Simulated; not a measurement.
# GaSiH5 at 12 levels of theory: results, times and hardware

GaSiH5 has 7 atoms, and is taken here as neutral and with spin multiplicity 1. A run at the CCSD(T)/def2-TZVPP level (160 basis functions) took 25 s, on 2 threads of an Arm Neoverse V2. Every run below took under a minute.

Neighbour distances: Ga–Si 2.60 Å, Si–H 1.50 Å, H–H 0.76 Å. No bond of normal length joins GaSiH3 and H2, which come within 2.59 Å. Single points, run with an electronic-structure code. Hardware for each run: 2 threads of an Arm Neoverse V2.

| Method | Basis | Energy (hartree) | Correlation energy (hartree) | HOMO–LUMO gap (eV) | Wall time | Notes |
| --- | --- | --- | --- | --- | --- | --- |
| BLYP-D4 | def2-TZVPP (160 functions) | −2217.37647 | – | – | 1.6 s |  |
| PBE-D4 | def2-TZVPP (160 functions) | −2216.85269 | – | – | 1.5 s |  |
| B97M-V | def2-TZVPP (160 functions) | −2216.85455 | – | – | 9.0 s |  |
| r²SCAN-D4 | def2-TZVPP (160 functions) | −2217.25370 | – | – | 3.5 s |  |
| HF | STO-3G (32 functions) | −2189.25337 | – | – | 0.85 s |  |
| B3LYP-D4 | def2-TZVPP (160 functions) | −2217.39413 | – | – | 2.3 s |  |
| PBE0-D4 | def2-TZVPP (160 functions) | −2216.92059 | – | 3.57 | 2.1 s |  |
| ωB97M-V | def2-TZVPP (160 functions) | −2217.15285 | – | – | 8.0 s |  |
| PBE-QIDH | def2-TZVPP (160 functions) | −2216.48614 | – | – | 4.1 s | 14 frozen orbitals |
| MP2 | def2-QZVPP (309 functions) | −2215.71267 | −0.62290 | – | 14 s | 14 frozen orbitals |
| RPA@PBE | def2-TZVPP (160 functions) | −2215.66227 | −0.66607 | – | 3.2 s | 14 frozen orbitals |
| CCSD(T) | def2-TZVPP (160 functions) | −2215.45451 | −0.41433 | – | 25 s | 14 frozen orbitals |

At the same numerical settings on the same kind of machine, PBE-QIDH/def2-TZVPP took about 2.7 times as long as PBE-D4/def2-TZVPP, RPA@PBE/def2-TZVPP about 2.1 times and CCSD(T)/def2-TZVPP about 16 times. No ratio to PBE-D4/def2-TZVPP is drawn for MP2/def2-QZVPP, since the runs differ in settings.

The CCSD(T)/def2-TZVPP run was launched with `dft run in.yaml --threads 2 --pin off --events-out ev --progress --plain --max-ram 4352MiB`.

Each time is the wall time of a single run on a shared host, where other jobs can slow it. The program was a development build of December 2026, and later builds may differ in speed. Unless noted, its times include a search for a lower state from other starts. Results belong to these settings; their convergence is not shown here.
